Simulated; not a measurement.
# CaLaSi4: results and run times by method

The system is a crystal of composition CaLaSi4. A relaxation of cell and atoms at the r²SCAN level (6 atoms, 10×10×10 k mesh) took 57 s, on 8 threads of an Arm Neoverse V2. Every run below took under a minute.

Starting cell: 6 atoms, space group I-4m2, edges of 7.404 Å, angles of 145.5°, 145.5° and 49.6°, 21.58 Å³ per atom. Relaxations of cell and atoms, run with an electronic-structure code. Further output: fields on a grid. Settings: a 10×10×10 k mesh; no spin polarisation. Hardware for each run: 8 threads of an Arm Neoverse V2.

| Method | Basis | Relaxed volume (Å³/atom) | Gap (eV) | Wall time |
| --- | --- | --- | --- | --- |
| PBE | PAW, 420 eV | 21.38 | none | 24 s |
| PBEsol | PAW, 420 eV | 20.66 | none | 23 s |
| r²SCAN | PAW, 500 eV | 21.34 | none | 57 s |

No ratio to PBE is drawn for r²SCAN, since the runs differ in settings.

The r²SCAN run was launched with `dft run input.yaml --threads 8 --pin off --max-ram 14336MiB --backend cpu --events-out ev --progress --plain --runs-dir out`.

Each time is the wall time of a single run on a shared host, where other jobs can slow it. The times of the program are those of a development build of December 2026. Results belong to these settings; their convergence is not shown here.
